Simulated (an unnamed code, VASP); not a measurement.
# Timings for YAs: PBE, G₀W₀@PBE and more

The system is a crystal of composition YAs. A run at the G₀W₀@PBE level (2 atoms, 4×4×4 k mesh) finished in 13 s in the unnamed code, on one NVIDIA H100 GPU and 2 threads of an AMD EPYC 7R13 (Zen 3).

Cell: 2 atoms, space group F-43m, edges of 4.563 Å, angles of 60°, 33.59 Å³ per atom. Single points, run with the unnamed code. Settings: no spin polarisation.

| Method | Basis | k mesh | Gap (eV) | Pressure (GPa) | Wall time | Hardware | Notes |
| --- | --- | --- | --- | --- | --- | --- | --- |
| PBE | PAW, 420 eV | 6×6×6 | 1.58 | 0.4 | 0.97 s | 4 threads, Arm Neoverse N1 | also forces and stress |
| r²SCAN | PAW, 500 eV | 6×6×6 | 1.91 | 0.0 | 3.7 s | 2 threads, Arm Neoverse V1 | also forces and stress |
| HSE06 | PAW, 420 eV | 4×4×4 | 2.28 | 0.1 | 14 s | 4 threads, Arm Neoverse N1 | also forces, stress and fields on a grid |
| PBE0 | PAW, 420 eV | 6×6×6 | 2.96 | 0.1 | 2.8 min | 2 threads, Arm Neoverse N1 | also forces, stress and bands on a path |
| G₀W₀@HSE06 | PAW, 420 eV | 4×4×4 | 2.69 | – | 26 s | 1 × NVIDIA H100 + 2 threads, AMD EPYC 7R13 (Zen 3) | 368 empty bands; screening to 180 eV; contour deformation |
| G₀W₀@PBE | PAW, 420 eV | 4×4×4 | 2.39 | – | 13 s | 1 × NVIDIA H100 + 2 threads, AMD EPYC 7R13 (Zen 3) | 714 empty bands; screening to 260 eV; contour deformation |
| G₀W₀@PBE0 | PAW, 420 eV | 4×4×4 | 2.90 | – | 48 s | 1 × NVIDIA H100 + 2 threads, AMD EPYC 7R13 (Zen 3) | 368 empty bands; screening to 180 eV; contour deformation |

No ratio to PBE is drawn for the higher levels, since the runs differ in hardware or settings. The gap is 1.38 eV wider with PBE0 than with PBE. The 2.69 eV of G₀W₀@HSE06 is a quasiparticle gap; its starting point has 2.28 eV.

The cell is the same as above. Single points, run with VASP 6.6.1. Settings: no spin polarisation.

| Method | Basis | k mesh | Gap (eV) | Pressure (GPa) | Hardware |
| --- | --- | --- | --- | --- | --- |
| PBE | PAW (As, Y_sv), 500 eV | 8×8×8 | 1.58 | 0.4 | 1 MPI rank, AMD EPYC 7R13 (Zen 3) |
| r²SCAN | PAW (As, Y_sv), 550 eV | 6×6×6 | 1.90 | 0.0 | 1 MPI rank, AMD EPYC 7R13 (Zen 3) |
| HSE06 | PAW (As, Y_sv), 400 eV | 6×6×6 | 2.29 | −0.1 | 1 MPI rank, Intel Xeon Platinum 8375C (Ice Lake) |

The starting cell is the same as above. Relaxation of cell and atoms, computed with the unnamed code. Further output: fields on a grid. Settings: plane waves to 420 eV with PAW; a 4×4×4 k mesh; no spin polarisation. HSE06 took 74 s on 2 threads of an Arm Neoverse N1. Result: relaxed volume 33.65 Å³/atom, gap 2.28 eV.

Starting cell: 2 atoms, space group F-43m, edges of 4.575 Å, angles of 60°, 33.86 Å³ per atom. Relaxations of cell and atoms, computed with the unnamed code. Settings: a 6×6×6 k mesh; no spin polarisation. Hardware for each run: 2 threads of an Arm Neoverse N1.

| Method | Basis | Relaxed volume (Å³/atom) | Gap (eV) | Wall time |
| --- | --- | --- | --- | --- |
| LDA | PAW, 420 eV | 31.74 | 1.43 | 7.3 s |
| r²SCAN | PAW, 500 eV | 33.59 | 1.91 | 17 s |

No cost ratio is given, since the runs differ in settings.

The r²SCAN (unnamed code, relaxation) run was launched with `dft run input.yaml --threads 2 --pin off --max-ram 2211MiB --backend cpu --events-out ev --progress --plain --runs-dir out`.

Times are wall-clock times, each measured once on a host shared with other jobs, which makes it rough. Other jobs may have used the GPU too. The times of the unnamed code are those of a development build of December 2026. Gaps are read on the k mesh, which can miss the band edges. The results hold for the settings shown, and need not be converged.
